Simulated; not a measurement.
Timings for BaS4O13: PBE and r²SCAN

The system is a periodic cell of composition BaS4O13. A run at the r²SCAN level (36 atoms, 3×3×3 k mesh) took 2.7 min, on 1 thread of an Arm Neoverse V2. Every run below took under five minutes.

Cell: 36 atoms, space group C2/c, edges of 7.521, 7.521 and 9.571 Å, angles of 95°, 95° and 103.8°, 14.46 Å³ per atom. Single points with forces, stress, populations and field gradients, computed with an electronic-structure code. Settings: a 3×3×3 k mesh; no spin polarisation. Hardware for each run: 1 thread of an Arm Neoverse V2.

Method  Basis        Gap (eV)  Pressure (GPa)  Largest force (eV/Å)  Wall time  Notes
PBE     PAW, 420 eV  5.20      6.5             1.293                 95 s       also fields on a grid
r²SCAN  PAW, 500 eV  5.84      1.6             0.448                 2.7 min

No ratio is drawn from the two times, since the runs differ in settings.

The r²SCAN run was launched with:
    dft run input.yaml --threads 1 --pin off --max-ram 2560MiB --backend cpu --events-out ev --progress --plain --runs-dir out

Times are wall-clock times, each measured once on a host shared with other jobs, which makes it rough. The program was a development build of December 2026, and later builds may differ in speed. Gaps are read on the k mesh, which can miss the band edges. Results belong to these settings; their convergence is not shown here.
